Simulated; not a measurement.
# CH7OSn at 2 levels of theory: results, times and hardware

CH7OSn has 10 atoms, and is taken here as neutral and with spin multiplicity 2. A geometry optimisation at the B3LYP/def2-SVP level (89 basis functions) finished in 44 s, on 2 threads of an Intel Xeon Platinum 8488C (Sapphire Rapids). Every run below took under a minute.

Neighbour distances at the start: Sn–O 2.01 Å, Sn–H 1.71 to 1.74 Å, O–H 0.97 Å, C–H 1.09 Å. No bond of normal length joins SnH4O and CH3, which come within 2.31 Å. Geometry optimisation, computed with an electronic-structure code. Settings: def2-SVP (89 functions); unrestricted; core potential. B3LYP took 44 s on 2 threads of an Intel Xeon Platinum 8488C (Sapphire Rapids). Result: energy −331.72342 hartree, dipole 1.85 D.

Neighbour distances at the start: Sn–O 1.97 Å, Sn–H 1.70 to 1.73 Å, O–H 0.94 Å, C–H 1.08 Å. No bond of normal length joins SnH4O and CH3, which come within 2.32 Å. Geometry optimisation, computed with an electronic-structure code. Settings: def2-SVP (89 functions); unrestricted; core potential. HF took 46 s on 2 threads of an Arm Neoverse N1. Result: energy −329.98596 hartree, dipole 1.92 D.

The B3LYP run was launched with `dft run input.yaml --threads 2 --pin off --max-ram 3072MiB --backend cpu --events-out ev --progress --plain --runs-dir out`.

Each time is the wall time of a single run on a host shared with other jobs, which makes it rough. The program was a development build of December 2026, and later builds may differ in speed. Unless noted, its times include a search for a lower state from other starts. Results belong to these settings; their convergence is not shown here.
